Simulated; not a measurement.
# MgSiNH6 at 6 levels of theory: results, times and hardware

MgSiNH6 has 9 atoms, and is taken here with a charge of +1 and with spin multiplicity 1. A run at the CCSD(T)/def2-TZVPP level (189 basis functions) took 63 s, on 2 threads of an Arm Neoverse V2. Every run below took under five minutes.

Neighbour distances include: Mg–Si 2.66 Å, Si–N 2.01 Å, Si–H 1.52 Å, N–H 1.02 Å. No bond of normal length joins MgSiNH4 and H2, which come within 2.67 Å. Single points, computed with an electronic-structure code. Settings: def2-TZVPP (189 functions). Each run used 2 threads of an Arm Neoverse V2.
- PBE-D4: 2.2 s; energy −547.34090 hartree
- r²SCAN-D4: 4.0 s; energy −547.58759 hartree
- B3LYP-D4: 2.6 s; energy −547.74236 hartree
- PBE0-D4: 2.6 s; energy −547.38798 hartree, HOMO–LUMO gap 3.41 eV
- ωB97M-V: 10 s; energy −547.60707 hartree
- CCSD(T) (7 frozen orbitals): 63 s; energy −546.86440 hartree, correlation energy −0.62150 hartree

With matching settings and hardware, r²SCAN-D4 took about 1.8 times as long as PBE-D4, ωB97M-V about 4.5 times and CCSD(T) about 28 times.

The CCSD(T) run was launched with `dft run in.yaml --threads 2 --pin off --events-out ev --progress --plain --max-ram 4352MiB`.

Times are wall-clock times, each measured once on a host shared with other jobs, which makes it rough. The times of the program are those of a development build of December 2026. Unless noted, its times include a search for a lower state from other starts. Results belong to these settings; their convergence is not shown here.
